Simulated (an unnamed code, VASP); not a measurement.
# KRu2: results and run times by method

The system is a crystal of composition KRu2. A run at the r²SCAN level (3 atoms, 10×10×8 k mesh) finished in 24 min in VASP, with 1 MPI rank on an Intel Xeon.

Cell: 3 atoms, space group I4/mmm, edges of 3.656, 3.656 and 5.245 Å, angles of 69.6°, 69.6° and 90°, 20.33 Å³ per atom. Single points with forces, stress and fields on a grid, run with VASP 6.6.1.
- PBEsol+SOC (plane waves to 520 eV with PAW (K_sv, Ru_pv); 8×8×8 mesh; noncollinear spin; also populations): 23 min with 1 MPI rank on an AMD EPYC (Zen 5); pressure −12.2 GPa, largest force 1.709 eV/Å
- r²SCAN (plane waves to 550 eV with PAW (K_sv, Ru_pv); 10×10×8 mesh; no spin polarisation; symmetry off): 24 min with 1 MPI rank on an Intel Xeon; no gap, pressure −10.1 GPa, largest force 1.766 eV/Å

No ratio is drawn from the two times, since the runs differ in hardware and settings. The forces show that the atoms are well away from equilibrium. The time of r²SCAN includes a first step with PBE, which took 6.0 min.

The starting cell is the same as above. Relaxation of the atoms, run with the unnamed code. Further output: DOS, Bader charges, populations and fields on a grid. Settings: plane waves to 500 eV with PAW; a 9×9×9 k mesh; no spin polarisation; started from an earlier run; r²SCAN. Result: no gap.

Each step of the r²SCAN (VASP) run was launched with `mpirun -np 1 vasp_std > vasp.out`.

Times are wall-clock times, each measured once on a host shared with other jobs, which makes it rough. The results hold for the settings shown, and need not be converged.
